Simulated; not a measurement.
# The cost of calculations on CH5GeO

CH5GeO (SMILES [CH3][Ge-2][OH].[H+]) has 8 atoms, and is taken here with a charge of −1 and with spin multiplicity 1. A run at the r²SCAN-D4/def2-SVPD level (121 basis functions) took 2.0 s, on 2 threads of an Arm Neoverse V1.

Neighbour distances: Ge–O 1.90 Å, Ge–C 2.10 Å, O–H 0.95 Å, C–H 1.09 to 1.10 Å. No bond of normal length joins CH4GeO and H, which come within 1.97 Å. Single points, computed with an electronic-structure code. Each one ran with 2 threads of an Arm Neoverse V1.

| Method | Basis | Energy (hartree) | Wall time | Notes |
| --- | --- | --- | --- | --- |
| r²SCAN-D4 | def2-SVPD (121 functions) | −2192.95285 | 2.0 s | no search from other starts |
| HF | STO-3G (33 functions) | −2165.69489 | 0.14 s |  |

No ratio is drawn from the two times, since the runs differ in settings.

The r²SCAN-D4/def2-SVPD run was launched with `dft run input.yaml --threads 2 --pin off --max-ram 4350MiB --events-out events.jsonl --progress --plain --runs-dir runs`.

Times are wall-clock times, each measured once on a shared host, where other jobs can slow it. The program was a development build of December 2026, and later builds may differ in speed. Unless noted, its times include a search for a lower state from other starts. Results belong to these settings; their convergence is not shown here.
